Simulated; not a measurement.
# What r²SCAN and PBE0 cost for C5H5NSSe

C5H5NSSe (SMILES CC(=S)c1ncc[se]1) has 13 atoms, and is taken here as neutral and with spin multiplicity 3, which need not be its ground state. A run at the PBE0/def2-SVPD level (228 basis functions) finished in 21 s, on 4 threads of an Arm Neoverse V2. Every run below took under a minute.

Neighbour distances include: C–Se 1.86 to 1.90 Å, C–S 1.64 Å, C–N 1.31 to 1.36 Å, C–C 1.38 to 1.50 Å. Single point, run with an electronic-structure code. Settings: def2-SVPD (228 functions); unrestricted. PBE0 took 21 s on 4 threads of an Arm Neoverse V2. Result: energy −3046.66080 hartree.

Another geometry was used too. Neighbour distances include: C–Se 1.84 to 1.92 Å, C–S 1.64 Å, C–N 1.30 to 1.34 Å, C–C 1.37 to 1.49 Å. Single point, computed with an electronic-structure code. Settings: def2-SVP (159 functions); unrestricted; no search from other starts. r²SCAN-D4 took 5.7 s on 4 threads of an Arm Neoverse V2. Result: energy −3047.18747 hartree.

The PBE0/def2-SVPD run was launched with `dft run input.yaml --threads 4 --pin off --max-ram 7830MiB --events-out events.jsonl --progress --plain --runs-dir runs`.

Each time is the wall time of a single run on a shared host, where other jobs can slow it. The times of the program are those of a development build of December 2026. Unless noted, its times include a search for a lower state from other starts. Results belong to these settings; their convergence is not shown here.
